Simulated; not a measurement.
# How long does CCSD(T) take for CH3OSSi?

CH3OSSi has 7 atoms, and is taken here with a charge of +1 and with spin multiplicity 1. A run at the CCSD(T)/def2-TZVPP level (188 basis functions) needed 41 s, on 2 threads of an AMD EPYC 7R13 (Zen 3). Every run below took under a minute.

Neighbour distances include: Si–S 2.38 Å, S–O 1.68 Å, Si–C 1.84 Å, C–O 1.33 Å. Single points, computed with an electronic-structure code. Settings: def2-TZVPP (188 functions). Each one ran with 2 threads of an AMD EPYC 7R13 (Zen 3).

| Method | Energy (hartree) | Correlation energy (hartree) | HOMO–LUMO gap (eV) | Wall time | Notes |
| --- | --- | --- | --- | --- | --- |
| PBE-D4 | −802.06426 | – | – | 1.9 s |  |
| r²SCAN-D4 | −802.38239 | – | – | 3.6 s |  |
| B3LYP-D4 | −802.54037 | – | – | 2.3 s |  |
| PBE0-D4 | −802.11034 | – | 4.22 | 2.5 s |  |
| ωB97M-V | −802.41333 | – | – | 6.5 s |  |
| CCSD(T) | −801.35805 | −0.73961 | – | 41 s | 12 frozen orbitals |

With matching settings and hardware, r²SCAN-D4 took about 1.9 times as long as PBE-D4, ωB97M-V about 3.4 times and CCSD(T) about 21 times.

The CCSD(T) run was launched with `dft run in.yaml --threads 2 --pin off --events-out ev --progress --plain --max-ram 4352MiB`.

Times are wall-clock times, each measured once on a shared host, where other jobs can slow it. The program was a development build of December 2026, and later builds may differ in speed. Unless noted, its times include a search for a lower state from other starts. The results hold for the settings shown, and need not be converged.
